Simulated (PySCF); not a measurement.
# The cost of calculations on BGeH2Cl2F

BGeH2Cl2F (SMILES [F][GeH2][B](Cl)Cl) has 7 atoms, and is taken here as neutral and with spin multiplicity 1. A TDDFT calculation at the PBE0/def2-SVPD level (151 basis functions) finished in 24 s in PySCF, on 1 thread of an Intel Xeon at 2.7 GHz. Every run below took under a minute.

Neighbour distances: Ge–F 1.77 Å, B–Ge 2.06 Å, B–Cl 1.70 Å, Ge–H 1.51 Å. TDDFT calculations with polarisability, computed with PySCF 2.14.0 (with in-house routines). Settings: density fitting.
- LC-ωPBE (ANO-RCC-VDZP, 101 functions; 6 singlets and 5 triplets; Tamm–Dancoff): 26 s on 1 thread of an Arm Neoverse V2; lowest singlet excitation 4.88 eV, HOMO–LUMO gap 10.87 eV
- PBE0 (def2-SVPD, 151 functions; 6 singlets and 2 triplets; also fields on a grid): 24 s on 1 thread of an Intel Xeon at 2.7 GHz; lowest singlet excitation 4.45 eV, HOMO–LUMO gap 5.91 eV

No cost ratio is given, since the runs differ in hardware and settings.

Each time is the wall time of a single run on a host shared with other jobs, which makes it rough. Results belong to these settings; their convergence is not shown here.
